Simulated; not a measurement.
# Timings for Ge2H4: PBE, CCSD(T) and more

Ge2H4 has 6 atoms, and is taken here with a charge of +1 and with spin multiplicity 2. A run at the CCSD(T)/def2-TZVPP level (152 basis functions) needed 1.7 min, on 4 threads of an Arm Neoverse V1, building on an earlier run. Every run below took under five minutes.

Neighbour distances: Ge–Ge 2.38 Å, Ge–H 1.54 to 1.88 Å. Single points, computed with an electronic-structure code. Settings: unrestricted. Each one ran with 4 threads of an Arm Neoverse V1.
- PBE-D4 (def2-TZVP, 120 functions; no search from other starts; started from an earlier run): 1.6 s; energy −4155.40328 hartree
- r²SCAN-D4 (def2-TZVP, 120 functions; no search from other starts; started from an earlier run): 4.6 s; energy −4156.01197 hartree
- PBE0-D4 (def2-TZVP, 120 functions): 3.6 s; energy −4155.50795 hartree
- CCSD(T) (def2-TZVPP, 152 functions; 18 frozen orbitals; no search from other starts; started from an earlier run): 1.7 min; energy −4153.22664 hartree, correlation energy −0.51672 hartree

No ratio to PBE-D4/def2-TZVP is drawn for r²SCAN-D4/def2-TZVP, PBE0-D4/def2-TZVP or CCSD(T)/def2-TZVPP, because of different settings or a start from an earlier run.

The CCSD(T)/def2-TZVPP run was launched with `dft run in.yaml --threads 4 --pin off --events-out ev --progress --plain --max-ram 3916MiB`.

Each time is the wall time of a single run on a shared host, where other jobs can slow it. The times of the program are those of a development build of December 2026. Unless noted, its times include a search for a lower state from other starts. Results belong to these settings; their convergence is not shown here.
